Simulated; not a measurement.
# The cost of calculations on CH11OPSi3

CH11OPSi3 (SMILES C[SiH2][SiH](P)O[SiH3]) has 17 atoms, and is taken here as neutral and with spin multiplicity 1. A run at the CCSD(T)/def2-SVP level (155 basis functions) finished in 29 s, on 4 threads of an Arm Neoverse V1.

Neighbour distances include: Si–P 2.28 Å, Si–Si 2.35 Å, Si–O 1.66 to 1.67 Å, Si–C 1.89 Å. Single points, run with an electronic-structure code. Each one ran with 4 threads of an Arm Neoverse V1.

| Method | Basis | Energy (hartree) | Correlation energy (hartree) | Wall time | Notes |
| --- | --- | --- | --- | --- | --- |
| MP2 | def2-TZVPP (384 functions) | −1327.81275 | −0.94492 | 13 s | 22 frozen orbitals |
| CCSD(T) | def2-SVP (155 functions) | −1327.15618 | −0.86448 | 29 s | 22 frozen orbitals |

No cost ratio is given, since the runs differ in settings.

Another geometry was used too. Neighbour distances include: Si–P 2.25 Å, Si–Si 2.33 Å, Si–O 1.62 to 1.63 Å, Si–C 1.90 Å. Single point, run with an electronic-structure code. Settings: def2-SVP (155 functions); no search from other starts. r²SCAN-D4 took 2.3 s on 4 threads of an Arm Neoverse V1. Result: energy −1329.21199 hartree.

The CCSD(T)/def2-SVP run was launched with `dft run input.yaml --threads 4 --pin off --max-ram 7830MiB --events-out events.jsonl --progress --plain --runs-dir runs`.

Each time is the wall time of a single run on a host shared with other jobs, which makes it rough. The program was a development build of December 2026, and later builds may differ in speed. Unless noted, its times include a search for a lower state from other starts. The results hold for the settings shown, and need not be converged.
